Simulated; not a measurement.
# What r²SCAN and MP2 cost for AlSiOF2

AlSiOF2 (SMILES [F][Al+][O][Si]F) has 5 atoms, and is taken here with a charge of +1 and with spin multiplicity 1. A run at the MP2/def2-TZVPP level (177 basis functions) needed 12 s, on 1 thread of an AMD EPYC (Zen 3).

Neighbour distances: Si–F 1.62 Å, Al–F 1.62 Å, Si–O 1.74 Å, Al–O 1.64 Å. Single points, run with an electronic-structure code. Each one ran with 1 thread of an AMD EPYC (Zen 3).
- PBE0 (def2-TZVPD, 206 functions; also forces): 22 s; energy −806.35378 hartree, HOMO–LUMO gap 4.09 eV
- MP2 (def2-TZVPP, 177 functions; 13 frozen orbitals): 12 s; energy −805.52998 hartree, correlation energy −0.87777 hartree
- CCSD(T) (def2-SVP, 78 functions; 13 frozen orbitals): 11 s; energy −804.80191 hartree, correlation energy −0.70026 hartree

No ratio to PBE0/def2-TZVPD is drawn for MP2/def2-TZVPP or CCSD(T)/def2-SVP, since the runs differ in settings.

Another geometry was used too. Neighbour distances: Si–F 1.58 Å, Al–F 1.62 Å, Si–O 1.65 Å, Al–O 1.66 Å. Single point, run with an electronic-structure code. Settings: def2-SVP (78 functions); no search from other starts. r²SCAN-D4 took 4.8 s on 1 thread of an AMD EPYC (Zen 3). Result: energy −806.14203 hartree, HOMO–LUMO gap 2.17 eV.

The MP2/def2-TZVPP run was launched with `dft run input.yaml --threads 1 --pin off --max-ram 2610MiB --events-out events.jsonl --progress --plain --runs-dir runs`.

Times are wall-clock times, each measured once on a host shared with other jobs, which makes it rough. The times of the program are those of a development build of December 2026. Unless noted, its times include a search for a lower state from other starts. The results hold for the settings shown, and need not be converged.
